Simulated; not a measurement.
# The cost of calculations on C2H3F3Ge

C2H3F3Ge has 9 atoms, and is taken here with a charge of +1 and with spin multiplicity 2. A run at the CCSD(T)/def2-SVP level (117 basis functions) finished in 78 s, on 4 threads of an Intel Xeon Platinum 8259CL (Cascade Lake), building on an earlier run.

Neighbour distances: Ge–F 1.72 Å, Ge–C 1.90 Å, C–C 1.34 Å, C–H 1.09 Å. Single points, computed with an electronic-structure code. Settings: unrestricted; no search from other starts. Each run used 4 threads of an Intel Xeon Platinum 8259CL (Cascade Lake).

| Method | Basis | Energy (hartree) | Correlation energy (hartree) | Wall time | Notes |
| --- | --- | --- | --- | --- | --- |
| PBE-D4 | def2-TZVP (221 functions) | −2453.70145 | – | 7.5 s | started from an earlier run |
| HSE06-D4 | def2-TZVP (221 functions) | −2453.73872 | – | 11 s | started from an earlier run |
| PBE0-D4 | def2-TZVP (221 functions) | −2453.75445 | – | 14 s |  |
| CCSD(T) | def2-SVP (117 functions) | −2451.35915 | −1.03884 | 78 s | 14 frozen orbitals; started from an earlier run |

No ratio to PBE-D4/def2-TZVP is drawn for HSE06-D4/def2-TZVP, PBE0-D4/def2-TZVP or CCSD(T)/def2-SVP, because of different settings or a start from an earlier run.

The CCSD(T)/def2-SVP run was launched with `dft run in.yaml --threads 4 --pin off --events-out ev --progress --plain --max-ram 8704MiB`.

Times are wall-clock times, each measured once on a shared host, where other jobs can slow it. The program was a development build of December 2026, and later builds may differ in speed. Results belong to these settings; their convergence is not shown here.
